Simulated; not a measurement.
# What PBE and r²SCAN cost for K2SnO2

The system is a crystal of composition K2SnO2. A run at the r²SCAN level (5 atoms, 10×10×10 k mesh) needed 71 s, on 1 thread of an Arm Neoverse V2.

Starting cell: 5 atoms, space group I4mm, edges of 5.913 Å, angles of 130.3°, 130.3° and 72.9°, 23.48 Å³ per atom. Relaxation of cell and atoms, computed with an electronic-structure code. Settings: plane waves to 420 eV with PAW; a 3×3×3 k mesh; no spin polarisation. PBE took 47 s on 1 thread of an Arm Neoverse V2. Result: relaxed volume 22.85 Å³/atom, gap 0.99 eV.

Another cell: 5 atoms, space group I4mm, edges of 7.015 Å, angles of 144.1°, 144.1° and 51.6°, 23.57 Å³ per atom. Single point with forces and stress, run with an electronic-structure code. Settings: plane waves to 500 eV with PAW; a 10×10×10 k mesh; no spin polarisation. r²SCAN took 71 s on 1 thread of an Arm Neoverse V2. Result: gap 0.95 eV, pressure −2.1 GPa, largest force 0.142 eV/Å.

The r²SCAN run was launched with `dft run input.yaml --threads 1 --pin off --max-ram 2560MiB --backend cpu --events-out ev --progress --plain --runs-dir out`.

Times are wall-clock times, each measured once on a shared host, where other jobs can slow it. The program was a development build of December 2026, and later builds may differ in speed. Gaps are read on the k mesh, which can miss the band edges. Results belong to these settings; their convergence is not shown here.
